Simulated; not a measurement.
# C3H4FLi at 2 levels of theory: results, times and hardware

C3H4FLi has 9 atoms, and is taken here as neutral and with spin multiplicity 3, which need not be its ground state. A run at the PBE0/def2-TZVPD level (204 basis functions) needed 2.4 min, on 2 threads of an Intel Xeon at 2.5 GHz (Skylake/Cascade Lake). Every run below took under five minutes.

Neighbour distances: C–C 1.22 to 1.46 Å, Li–F 1.57 Å, Li–C 2.34 to 2.35 Å, C–H 1.08 to 1.11 Å. Single point, run with an electronic-structure code. Settings: def2-TZVPD (204 functions); unrestricted. PBE0 took 2.4 min on 2 threads of an Intel Xeon at 2.5 GHz (Skylake/Cascade Lake). Result: energy −223.72119 hartree.

Another geometry was used too. Neighbour distances: C–C 1.20 to 1.44 Å, Li–F 1.53 Å, Li–C 2.23 to 2.37 Å, C–H 1.05 to 1.09 Å. Single point, computed with an electronic-structure code. Settings: def2-SVP (85 functions); unrestricted; no search from other starts. r²SCAN-D4 took 9.0 s on 2 threads of an Intel Xeon at 2.5 GHz (Skylake/Cascade Lake). Result: energy −223.58208 hartree.

The PBE0/def2-TZVPD run was launched with `dft run input.yaml --threads 2 --pin off --max-ram 4350MiB --events-out events.jsonl --progress --plain --runs-dir runs`.

Each time is the wall time of a single run on a host shared with other jobs, which makes it rough. The program was a development build of December 2026, and later builds may differ in speed. Unless noted, its times include a search for a lower state from other starts. The results hold for the settings shown, and need not be converged.
